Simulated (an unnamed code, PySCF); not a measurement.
# What CCSD(T) cost for CH3ClFSc

CH3ClFSc (SMILES [CH3][Sc]([F])[Cl]) has 7 atoms, and is taken here as neutral and with spin multiplicity 1. A run at the CCSD(T)/cc-pVDZ level (104 basis functions) finished in 46 s in the unnamed code, on 1 thread of an Arm Neoverse V2.

Neighbour distances: Sc–Cl 2.31 Å, Sc–F 1.83 Å, Sc–C 2.16 Å, C–H 1.10 Å. Single points, computed with the unnamed code. Hardware for each run: 1 thread of an Arm Neoverse V2.

| Method | Basis | Energy (hartree) | Correlation energy (hartree) | HOMO–LUMO gap (eV) | Wall time | Notes |
| --- | --- | --- | --- | --- | --- | --- |
| HF | cc-pVDZ (104 functions) | −1358.52178 | – | 11.06 | 7.2 s |  |
| B3LYP | 6-31G* (91 functions) | −1360.78686 | – | 4.46 | 11 s |  |
| MP2 | cc-pVDZ (104 functions) | −1359.23246 | −0.71067 | – | 8.1 s | 12 frozen orbitals |
| CCSD | cc-pVDZ (104 functions) | −1359.27280 | −0.75102 | – | 33 s | 12 frozen orbitals |
| CCSD(T) | cc-pVDZ (104 functions) | −1359.29234 | −0.77056 | – | 46 s | 12 frozen orbitals |

No ratio to HF/cc-pVDZ is drawn for the higher levels, since the runs differ in settings. MP2/cc-pVDZ gives 92 % of the correlation energy of CCSD(T)/cc-pVDZ.

The geometry is the same as above. Single points with forces, run with PySCF 2.14.0. Each one ran with 1 thread of an Intel Xeon at 2.5 GHz (Skylake/Cascade Lake).

| Method | Basis | Energy (hartree) | HOMO–LUMO gap (eV) | Dipole (D) |
| --- | --- | --- | --- | --- |
| BP86 | cc-pVDZ (104 functions) | −1360.98767 | 2.88 | 1.46 |
| TPSS | 6-31G* (86 functions) | −1360.81382 | 3.06 | 1.73 |
| B3LYP | 6-31G* (86 functions) | −1360.77825 | 4.45 | 1.71 |

The CCSD(T)/cc-pVDZ run was launched with `dft run molecule.yaml --threads 1 --pin off --max-ram 2610MiB --events-out events.jsonl --progress --plain --runs-dir runs`.

Times are wall-clock times, each measured once on a host shared with other jobs, which makes it rough. The unnamed code was a development build of December 2026, and later builds may differ in speed. Unless noted, its times include a search for a lower state from other starts. Results belong to these settings; their convergence is not shown here.
